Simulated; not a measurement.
# Li32Cl32F at 2 levels of theory: results, times and hardware

The system is a supercell of composition Li32Cl32F with a charge of −1 per cell. A run at the r²SCAN level (65 atoms, 1×1×1 shifted k mesh) needed 37 s, on 7 threads of an Arm Neoverse V2. Every run below took under five minutes.

Starting cell: 65 atoms, edges of 10.133 Å, angles of 90°, 16.01 Å³ per atom. Relaxation of the atoms, computed with an electronic-structure code. Further output: populations. Settings: plane waves to 420 eV with PAW; a 1×1×1 shifted k mesh; no spin polarisation; symmetry off. PBEsol took 91 s on 7 threads of an Arm Neoverse V2. Result: gap 6.42 eV.

Cell: 65 atoms, edges of 10.133 Å, angles of 90°, 16.01 Å³ per atom. Its atoms' positions may differ from those above. Single point with forces, populations and analysis of states, run with an electronic-structure code. Settings: plane waves to 500 eV with PAW; a 1×1×1 shifted k mesh; no spin polarisation; symmetry off. r²SCAN took 37 s on 7 threads of an Arm Neoverse V2. Result: gap 7.43 eV, largest force 0.044 eV/Å.

The r²SCAN run was launched with `dft run in.yaml --threads 7 --pin off --max-ram 13300MiB --runs-dir r --events-out ev --progress --plain`.

Times are wall-clock times, each measured once on a shared host, where other jobs can slow it. The times of the program are those of a development build of December 2026. Gaps lie between the cell's highest filled and lowest empty level on the k mesh. Results belong to these settings; their convergence is not shown here.
